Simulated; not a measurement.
# Timings for SnH6O3: PBE and BHLYP

SnH6O3 has 10 atoms, and is taken here as neutral and with spin multiplicity 1. A geometry optimisation at the BHLYP-D4/def2-SVP level (98 basis functions) finished in 37 s, on 2 threads of an Arm Neoverse V1. Every run below took under a minute.

Neighbour distances at the start: Sn–O 1.96 to 1.98 Å, Sn–H 1.69 to 1.73 Å, O–H 0.95 to 0.98 Å. No bond of normal length joins SnH4O2 and H2O, which come within 1.87 Å. Geometry optimisation, computed with an electronic-structure code. Settings: def2-SVP (98 functions); core potential. BHLYP-D4 took 37 s on 2 threads of an Arm Neoverse V1. Result: energy −443.22450 hartree, dipole 2.47 D.

Neighbour distances at the start: Sn–O 2.01 to 2.03 Å, Sn–H 1.72 to 1.74 Å, O–H 0.98 to 0.99 Å. No bond of normal length joins SnH4O2 and H2O, which come within 1.87 Å. Geometry optimisation, computed with an electronic-structure code. Settings: def2-SVP (98 functions); core potential. PBE took 16 s on 2 threads of an AMD EPYC 7R43 (Zen 3). Result: energy −443.15905 hartree, dipole 1.98 D.

The BHLYP-D4 run was launched with `dft run input.yaml --threads 2 --pin off --max-ram 3072MiB --backend cpu --events-out ev --progress --plain --runs-dir out`.

Each time is the wall time of a single run on a shared host, where other jobs can slow it. The program was a development build of December 2026, and later builds may differ in speed. Unless noted, its times include a search for a lower state from other starts. The results hold for the settings shown, and need not be converged.
